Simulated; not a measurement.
C2H4OS at 6 levels of theory: results, times and hardware

C2H4OS has 8 atoms, and is taken here as neutral and with spin multiplicity 1. A run at the CCSD(T)/def2-TZVPP level (191 basis functions) finished in 51 s, on 2 threads of an Arm Neoverse V2. Every run below took under a minute.

Neighbour distances: C–O 1.27 Å, C–C 1.35 Å, S–H 1.34 to 1.35 Å, C–H 1.09 Å. No bond of normal length joins C2H2O and H2S, which come within 2.30 Å. Single points, computed with an electronic-structure code. Settings: def2-TZVPP (191 functions). Each run used 2 threads of an Arm Neoverse V2.

Method     Energy (hartree)  Correlation energy (hartree)  HOMO–LUMO gap (eV)  Wall time  Notes
PBE-D4     −551.60576        –                             –                   1.4 s
r²SCAN-D4  −551.83741        –                             –                   2.9 s
B3LYP-D4   −551.97975        –                             –                   2.0 s
PBE0-D4    −551.63016        –                             5.00                1.9 s
ωB97M-V    −551.86243        –                             –                   7.0 s
CCSD(T)    −551.17437        −0.81165                      –                   51 s       8 frozen orbitals

On like hardware and at like settings, r²SCAN-D4 took about 2.1 times as long as PBE-D4, ωB97M-V about 5.0 times and CCSD(T) about 36 times.

The CCSD(T) run was launched with:
    dft run in.yaml --threads 2 --pin off --events-out ev --progress --plain --max-ram 4352MiB

Each time is the wall time of a single run on a host shared with other jobs, which makes it rough. The times of the program are those of a development build of December 2026. Unless noted, its times include a search for a lower state from other starts. Results belong to these settings; their convergence is not shown here.
